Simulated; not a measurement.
# The cost of calculations on LiLu2Ir

The system is a crystal of composition LiLu2Ir. A relaxation of cell and atoms at the r²SCAN level (4 atoms, 12×12×12 k mesh) needed 2.2 min, on 1 thread of an Arm Neoverse V2. Every run below took under five minutes.

Starting cell: 4 atoms, space group Fm-3m, edges of 4.774 Å, angles of 60°, 19.23 Å³ per atom. Relaxations of cell and atoms, computed with an electronic-structure code. Settings: a 12×12×12 k mesh; no spin polarisation.
- PBE (plane waves to 420 eV with PAW): 1.8 min on 1 thread of an Arm Neoverse V1; relaxed volume 19.68 Å³/atom, no gap
- r²SCAN (plane waves to 500 eV with PAW): 2.2 min on 1 thread of an Arm Neoverse V2; relaxed volume 19.34 Å³/atom, no gap

No ratio is drawn from the two times, since the runs differ in hardware and settings.

The r²SCAN run was launched with `dft run input.yaml --threads 1 --pin off --max-ram 2560MiB --backend cpu --events-out ev --progress --plain --runs-dir out`.

Each time is the wall time of a single run on a shared host, where other jobs can slow it. The times of the program are those of a development build of December 2026. Results belong to these settings; their convergence is not shown here.
